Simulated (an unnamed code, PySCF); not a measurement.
# How long does CCSD(T) take for C3H5FN2Si?

C3H5FN2Si (SMILES Fc1ccnn1[SiH3]) has 12 atoms, and is taken here as neutral and with spin multiplicity 1. A run at the CCSD(T)/def2-SVP level (127 basis functions) needed 57 s in the unnamed code, on 2 threads of an AMD EPYC (Zen 3).

Neighbour distances include: Si–N 1.79 Å, C–F 1.33 Å, N–N 1.37 Å, C–N 1.32 to 1.36 Å. Single points, run with the unnamed code. Each one ran with 2 threads of an AMD EPYC (Zen 3).
- MP2 (def2-TZVPP, 298 functions; 11 frozen orbitals): 26 s; energy −615.13970 hartree, correlation energy −1.24219 hartree
- CCSD(T) (def2-SVP, 127 functions; 11 frozen orbitals): 57 s; energy −614.48692 hartree, correlation energy −1.07287 hartree

No ratio is drawn from the two times, since the runs differ in settings.

Another geometry was used too. Neighbour distances include: Si–N 1.76 Å, C–F 1.33 Å, N–N 1.35 Å, C–N 1.31 to 1.35 Å. NMR calculation, computed with PySCF 2.14.0 (with in-house routines). Settings: pcSseg-1 (151 functions); density fitting; PBE0. Result: mean C shielding 49.9 ppm, mean H shielding 25.89 ppm, HOMO–LUMO gap 7.31 eV.

Neighbour distances include: Si–N 1.76 Å, C–F 1.33 Å, N–N 1.35 Å, C–N 1.31 to 1.35 Å. Single point, computed with the unnamed code. Settings: def2-SVP (127 functions); no search from other starts. r²SCAN-D4 took 5.1 s on 2 threads of an AMD EPYC (Zen 3). Result: energy −615.61175 hartree, HOMO–LUMO gap 5.74 eV.

The CCSD(T)/def2-SVP run was launched with `dft run input.yaml --threads 2 --pin off --max-ram 5220MiB --events-out events.jsonl --progress --plain --runs-dir runs`.

Each time is the wall time of a single run on a host shared with other jobs, which makes it rough. The unnamed code was a development build of December 2026, and later builds may differ in speed. Unless noted, its times include a search for a lower state from other starts. Results belong to these settings; their convergence is not shown here.
